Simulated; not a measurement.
# Cu32I31 at 2 levels of theory: results, times and hardware

The system is a supercell of composition Cu32I31. A run at the HSE06 level (63 atoms, 1×1×1 shifted k mesh) finished in 6.3 min, on one NVIDIA GB200 GPU and 8 threads of an Arm Neoverse V2. Every run below took under ten minutes.

Cell: 63 atoms, edges of 11.882 Å, angles of 90°, 26.63 Å³ per atom. Single point with forces, populations and analysis of states, computed with an electronic-structure code. Settings: plane waves to 420 eV with PAW; a 1×1×1 shifted k mesh; spin-polarised; symmetry off. HSE06 took 6.3 min on one NVIDIA GB200 GPU and 8 threads of an Arm Neoverse V2. Result: largest force 0.323 eV/Å.

At one k point in this cell, the results of HSE06 may be off.

Starting cell: 63 atoms, edges of 11.882 Å, angles of 90°, 26.63 Å³ per atom. Its atoms' positions may differ from those above. Relaxation of the atoms, computed with an electronic-structure code. Further output: populations. Settings: plane waves to 420 eV with PAW; a 1×1×1 shifted k mesh; spin-polarised; symmetry off. PBEsol took 42 s on one NVIDIA GB200 GPU and 8 threads of an Arm Neoverse V2. Result: no gap, net moment 0.03 μB.

The HSE06 run was launched with `dft run in.yaml --threads 8 --pin off --max-ram 118750MiB --runs-dir r --events-out ev --progress --plain --backend cuda --devices 0, --max-vram 170GiB`.

Times are wall-clock times, each measured once on a host shared with other jobs, which makes it rough. Other jobs may have used the GPU too. The times of the program are those of a development build of December 2026. With spin, its times can include a search for a lower state. The 1×1×1 mesh is coarse, and a denser one would cost more. Some runs may not have reached the lowest state. Results belong to these settings; their convergence is not shown here.
